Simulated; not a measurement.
How long does CCSD(T) take for WB?

WB has 2 atoms, and is taken here as neutral and with spin multiplicity 6, which need not be its ground state. A run at the CCSD(T)/def2-QZVPP level (138 basis functions) took 29 s, on one NVIDIA H100 GPU and 2 threads of an AMD EPYC 7R13 (Zen 3). Every run below took under five minutes.

Neighbour distances: W–B 1.96 Å. Single points, run with an electronic-structure code. Settings: core potential.

Method    Basis                       Energy (hartree)  Correlation energy (hartree)  Wall time  Hardware                                            Notes
PBE       def2-SVP (46 functions)     −91.66642         –                             14 s       1 thread, Arm Neoverse N1                           unrestricted
r²SCAN    def2-SVP (46 functions)     −91.69013         –                             21 s       1 thread, Arm Neoverse N1                           unrestricted
HF        def2-SVP (46 functions)     −90.87175         –                             3.6 s      1 thread, Arm Neoverse N1                           unrestricted
B3LYP     def2-SVP (46 functions)     −91.68490         –                             6.0 s      1 thread, Arm Neoverse N1                           unrestricted
PBE0      def2-SVP (46 functions)     −91.61894         –                             5.5 s      1 thread, Arm Neoverse N1                           unrestricted
ωB97M-V   def2-SVP (46 functions)     −91.54142         –                             29 s       1 thread, Arm Neoverse N1                           unrestricted
B2PLYP    def2-SVP (46 functions)     −91.41906         –                             9.0 s      1 thread, Arm Neoverse N1                           5 frozen orbitals; unrestricted
MP2       def2-SVP (46 functions)     −90.99249         −0.17365                      0.33 s     1 thread, Arm Neoverse N1                           5 frozen orbitals; restricted open-shell; no search from other starts; density fitting
RPA@PBE   def2-SVP (46 functions)     −91.15300         −0.31888                      22 s       1 thread, Arm Neoverse N1                           5 frozen orbitals; unrestricted
CCSD(T)   def2-SVP (46 functions)     −91.05391         −0.18216                      23 s       1 thread, Arm Neoverse N1                           5 frozen orbitals; unrestricted
CCSD(T)   def2-QZVPP (138 functions)  −91.14489         −0.22875                      29 s       1 × NVIDIA H100 + 2 threads, AMD EPYC 7R13 (Zen 3)  5 frozen orbitals; unrestricted
CCSDT(Q)  def2-SVP (46 functions)     −91.05743         −0.18568                      67 s       1 thread, Arm Neoverse N1                           5 frozen orbitals; unrestricted

No ratio to PBE/def2-SVP is drawn for the higher levels, because of different hardware or settings or searches for a lower state. ⟨S²⟩ of the unrestricted determinant reaches 9.39, against 8.75 for a pure spin state. CCSDT(Q)/def2-SVP lies 3.52 millihartree below CCSD(T)/def2-SVP. The T1 diagnostic reaches 0.099, so coupled cluster is less dependable here than usual.

The CCSD(T)/def2-QZVPP run was launched with:
    dft run in.yaml --threads 2 --pin off --events-out ev --progress --plain --max-ram 16896MiB --backend cuda --devices 0, --max-vram 18GiB

Times are wall-clock times, each measured once on a shared host, where other jobs can slow it. Other jobs may have used the GPU too. The program was a development build of December 2026, and later builds may differ in speed. Unless noted, its times include a search for a lower state from other starts. The results hold for the settings shown, and need not be converged.
